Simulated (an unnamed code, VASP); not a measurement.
# Timings for InSbH6: r²SCAN

The system is a crystal of composition InSbH6. A relaxation of cell and atoms at the r²SCAN+rVV10 level (8 atoms, 6×6×6 k mesh) needed 20 min in VASP, with 1 MPI rank on an AMD EPYC (Zen 5).

Starting cell: 8 atoms, space group R-3m, edges of 4.545 Å, angles of 96.5°, 11.49 Å³ per atom. Relaxation of cell and atoms, computed with VASP 6.6.1. Settings: plane waves to 550 eV with PAW (H, In_d, Sb); a 6×6×6 k mesh; no spin polarisation. r²SCAN+rVV10 took 20 min with 1 MPI rank on an AMD EPYC (Zen 5). Result: relaxed volume 11.96 Å³/atom, gap 0.65 eV.

The time of r²SCAN+rVV10 includes a first relaxation with PBE, which took 3.4 min.

Starting cell: 8 atoms, space group P1, edges of 4.549, 4.496 and 4.574 Å, angles of 95.6°, 98.8° and 97°, 11.39 Å³ per atom. Relaxation of cell and atoms, computed with the unnamed code. Settings: plane waves to 420 eV with PAW; a 4×4×4 k mesh; no spin polarisation; PBEsol. Result: relaxed volume 11.99 Å³/atom, no gap.

Each step of the r²SCAN+rVV10 run was launched with `mpirun -np 1 vasp_std > vasp.out`.

Each time is the wall time of a single run on a host shared with other jobs, which makes it rough. Gaps are read on the k mesh, which can miss the band edges. Results belong to these settings; their convergence is not shown here.
